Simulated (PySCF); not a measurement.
What BHandHLYP and PBE0 cost for C2H5O3S2

C2H5O3S2 (SMILES CSCS(=O)(=O)[O-]) has 12 atoms, and is taken here with a charge of −1 and with spin multiplicity 1. An NMR calculation at the PBE0/pcSseg-1 level (158 basis functions) finished in 22 s in PySCF, on 1 thread of an Arm Neoverse V1. Every run below took under a minute.

Neighbour distances: S–O 1.46 Å, C–S 1.79 to 1.85 Å, C–H 1.08 to 1.09 Å. NMR calculations, computed with PySCF 2.14.0 (with in-house routines). Settings: density fitting. Each one ran with 1 thread of an Arm Neoverse V1.

Method     Basis                         Mean C shielding (ppm)  Mean H shielding (ppm)  HOMO–LUMO gap (eV)  Wall time  Notes
BHandHLYP  aug-pcSseg-1 (241 functions)  150.1                   28.65                   6.50                31 s
PBE0       pcSseg-1 (158 functions)      152.0                   28.75                   7.19                22 s       also field gradients and fields on a grid

No cost ratio is given, since the runs differ in settings.

Times are wall-clock times, each measured once on a host shared with other jobs, which makes it rough. Results belong to these settings; their convergence is not shown here.
